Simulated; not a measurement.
# What LDA and CCSD(T) cost for InSiH3Br2

InSiH3Br2 (SMILES [SiH3][In]([Br])[Br]) has 7 atoms, and is taken here as neutral and with spin multiplicity 1. A run at the CCSD(T)/def2-TZVPP level (230 basis functions) finished in 2.4 min, on 4 threads of an Intel Xeon Platinum 8375C (Ice Lake).

Neighbour distances: In–Br 2.47 Å, In–Si 2.56 Å, Si–H 1.48 Å. Single points, computed with an electronic-structure code. Settings: core potential. Each one ran with 4 threads of an Intel Xeon Platinum 8375C (Ice Lake).

| Method | Basis | Energy (hartree) | Correlation energy (hartree) | HOMO–LUMO gap (eV) | Dipole (D) | Wall time | Notes |
| --- | --- | --- | --- | --- | --- | --- | --- |
| LDA | def2-TZVPP (230 functions) | −5621.25229 | – | 3.86 | – | 1.1 s |  |
| BLYP-D4 | def2-TZVPP (230 functions) | −5629.88219 | – | 3.87 | – | 1.8 s |  |
| B97M-V | def2-TZVPP (230 functions) | −5628.87421 | – | 4.29 | – | 7.5 s |  |
| r²SCAN-D4 | def2-TZVPP (230 functions) | −5629.88935 | – | 4.39 | 3.49 | 4.0 s | also forces |
| HSE06-D4 | def2-TZVPP (230 functions) | −5629.16125 | – | 5.01 | – | 3.8 s |  |
| PBE0-D4 | def2-TZVPP (230 functions) | −5629.16052 | – | 5.76 | – | 3.4 s |  |
| r²SCANh-D4 | def2-TZVPP (230 functions) | −5629.87366 | – | 5.04 | – | 5.5 s |  |
| B2PLYP | def2-TZVPP (230 functions) | −5628.76835 | – | – | – | 6.0 s | 27 frozen orbitals |
| MP2 | def2-QZVPP (420 functions) | −5626.75904 | −1.78305 | – | – | 18 s | 27 frozen orbitals |
| RPA@PBE | def2-TZVPP (230 functions) | −5626.24570 | −1.44912 | – | – | 4.4 s | 27 frozen orbitals |
| CCSD(T) | def2-TZVPP (230 functions) | −5625.87290 | −1.00552 | – | – | 2.4 min | 27 frozen orbitals |

With matching settings and hardware, B2PLYP/def2-TZVPP took about 5.2 times as long as LDA/def2-TZVPP, RPA@PBE/def2-TZVPP about 3.8 times and CCSD(T)/def2-TZVPP about 120 times. No ratio to LDA/def2-TZVPP is drawn for r²SCAN-D4/def2-TZVPP or MP2/def2-QZVPP, since the runs differ in settings.

The CCSD(T)/def2-TZVPP run was launched with `dft run in.yaml --threads 4 --pin off --events-out ev --progress --plain --max-ram 10444MiB`.

Each time is the wall time of a single run on a host shared with other jobs, which makes it rough. The program was a development build of December 2026, and later builds may differ in speed. Unless noted, its times include a search for a lower state from other starts. Results belong to these settings; their convergence is not shown here.
